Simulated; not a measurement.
# Timings for GaAlSiH5OF: HF and r²SCAN

GaAlSiH5OF (SMILES [F][Ga]([SiH3])[O][AlH2]) has 10 atoms, and is taken here as neutral and with spin multiplicity 1. A run at the r²SCAN-D4/def2-SVP level (121 basis functions) took 2.4 s, on 2 threads of an Intel Xeon Platinum 8375C (Ice Lake).

Neighbour distances include: Ga–Si 2.41 Å, Ga–F 1.79 Å, Ga–O 1.81 Å, Al–O 1.66 Å. Single points, run with an electronic-structure code. Each one ran with 2 threads of an Intel Xeon Platinum 8375C (Ice Lake).

| Method | Basis | Energy (hartree) | HOMO–LUMO gap (eV) | Wall time | Notes |
| --- | --- | --- | --- | --- | --- |
| r²SCAN-D4 | def2-SVP (121 functions) | −2634.26747 | 4.85 | 2.4 s | no search from other starts |
| HF | STO-3G (51 functions) | −2600.35167 | – | 0.65 s |  |

No cost ratio is given, since the runs differ in settings.

The r²SCAN-D4/def2-SVP run was launched with `dft run input.yaml --threads 2 --pin off --max-ram 4350MiB --events-out events.jsonl --progress --plain --runs-dir runs`.

Each time is the wall time of a single run on a host shared with other jobs, which makes it rough. The program was a development build of December 2026, and later builds may differ in speed. Unless noted, its times include a search for a lower state from other starts. The results hold for the settings shown, and need not be converged.
